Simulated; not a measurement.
# The cost of calculations on C2H20AlGe2NSi7

C2H20AlGe2NSi7 has 33 atoms, and is taken here as neutral and with spin multiplicity 1. A run at the CCSD(T)/def2-SVP level (289 basis functions) took 15 s, on one NVIDIA H100 GPU and 11 threads of an AMD EPYC 7R13 (Zen 3). Every run below took under a minute.

Neighbour distances include: Ge–Ge 2.47 Å, Ge–Si 2.39 to 2.40 Å, Ge–N 1.85 Å, Si–Si 2.35 Å. Single points, computed with an electronic-structure code. Hardware for each run: one NVIDIA H100 GPU and 11 threads of an AMD EPYC 7R13 (Zen 3).

| Method | Basis | Energy (hartree) | Dipole (D) | Wall time | Notes |
| --- | --- | --- | --- | --- | --- |
| LDA | def2-TZVPP | −6549.43228 | 1.34 | 3.8 s | also forces |
| PBE-D4 | def2-TZVPP | −6564.22620 | 1.42 | 4.0 s | also forces |
| B97M-V | def2-TZVPP | −6564.83758 | 1.64 | 6.7 s | also forces |
| r²SCAN-D4 | def2-TZVPP | −6565.89397 | 1.37 | 4.8 s | also forces |
| B3LYP-D4 | def2-TZVPP | −6566.51707 | 1.30 | 4.9 s | also forces |
| PBE0-D4 | def2-TZVPP | −6564.58125 | 1.35 | 5.2 s | also forces |
| ωB97M-V | def2-TZVPP | −6565.68511 | 1.25 | 8.0 s | also forces |
| PBE-QIDH | def2-TZVPP | −6563.17268 | – | 6.8 s |  |
| MP2 | def2-TZVPP | −6559.28870 | – | 4.7 s |  |
| CCSD(T) | def2-SVP (289 functions) | −6557.68619 | – | 15 s |  |

No ratio to PBE-D4/def2-TZVPP is drawn for the higher levels, because of different settings or a GPU on a shared host.

Times are wall-clock times, each measured once on a host shared with other jobs, which makes it rough. Other jobs may have used the GPU too. The program was a development build of December 2026, and later builds may differ in speed. Unless noted, its times include a search for a lower state from other starts. The results hold for the settings shown, and need not be converged.
